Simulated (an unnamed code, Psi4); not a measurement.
GeH2SO at 11 levels of theory: results, times and hardware

GeH2SO has 5 atoms, and is taken here with a charge of +1 and with spin multiplicity 2. A run at the CCSD(T)/def2-SVPD level (104 basis functions) finished in 3.1 min in the unnamed code, on 1 thread of an Arm Neoverse V2.

Neighbour distances: Ge–S 2.26 Å, Ge–O 1.78 Å, S–H 1.34 Å, O–H 0.96 Å. Single points, computed with the unnamed code. Settings: def2-SVPD (104 functions); unrestricted. Each one ran with 1 thread of an Arm Neoverse V2.

Method   Energy (hartree)  Correlation energy (hartree)  Wall time  Notes
PBE      −2550.33346       –                             23 s
SVWN5    −2545.83448       –                             13 s
r²SCAN   −2550.82147       –                             49 s
HF       −2548.21607       –                             21 s
B3LYP    −2550.95297       –                             41 s
PBE0     −2550.40859       –                             29 s
ωB97M-V  −2550.73219       –                             4.0 min
B2PLYP   −2550.31959       –                             44 s       15 frozen orbitals
MP2      −2548.74669       −0.53061                      26 s       15 frozen orbitals
CCSD(T)  −2548.78500       −0.56893                      3.1 min    15 frozen orbitals

No ratio to PBE is drawn for the higher levels, because of different settings or searches for a lower state. MP2 gives 93 % of the correlation energy of CCSD(T).

The geometry is the same as above. Single points, run with Psi4 1.11. Settings: def2-SVPD (104 functions); unrestricted.

Method   Energy (hartree)  Correlation energy (hartree)  Notes
HF       −2548.21607       –                             also forces
ωB97M-V  −2550.71702       –
B2PLYP   −2550.30456       –                             15 frozen orbitals; density fitting for correlation
MP2      −2548.74669       −0.53061                      15 frozen orbitals
CCSD     −2548.76511       −0.54904                      15 frozen orbitals

No ratio to HF is drawn for the higher levels, since the runs differ in hardware or settings. MP2 gives 97 % of the correlation energy of CCSD.

The CCSD(T) run was launched with:
    dft run input.yaml --threads 1 --pin off --max-ram 2610MiB --events-out events.jsonl --progress --plain --runs-dir runs

Each time is the wall time of a single run on a host shared with other jobs, which makes it rough. The times of the unnamed code are those of a development build of December 2026. Unless noted, its times include a search for a lower state from other starts. Results belong to these settings; their convergence is not shown here.
